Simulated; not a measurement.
# The cost of calculations on MgCu8Zn3Sn4S16

The system is a periodic cell of composition MgCu8Zn3Sn4S16. A run at the r²SCAN level (32 atoms, 6×6×4 k mesh) took 3.5 min, on 8 threads of an Intel Xeon at 2.7 GHz.

Cell: 32 atoms, space group P-4, edges of 7.616, 7.616 and 10.815 Å, angles of 90°, 19.60 Å³ per atom. Single points with forces, stress and bands on a path, computed with an electronic-structure code. Settings: a 6×6×4 k mesh; no spin polarisation. Hardware for each run: 8 threads of an Intel Xeon at 2.7 GHz.

| Method | Basis | Gap (eV) | Pressure (GPa) | Largest force (eV/Å) | Wall time |
| --- | --- | --- | --- | --- | --- |
| PBEsol | PAW, 420 eV | 0.15 | 0.0 | 0.001 | 5.8 min |
| r²SCAN | PAW, 500 eV | 0.49 | 1.4 | 0.269 | 3.5 min |

No cost ratio is given, since the runs differ in settings.

The r²SCAN run was launched with `dft run input.yaml --threads 8 --pin off --max-ram 22528MiB --backend cpu --events-out ev --progress --plain --runs-dir out`.

Each time is the wall time of a single run on a shared host, where other jobs can slow it. The program was a development build of December 2026, and later builds may differ in speed. Gaps are read on the k mesh, which can miss the band edges. The results hold for the settings shown, and need not be converged.
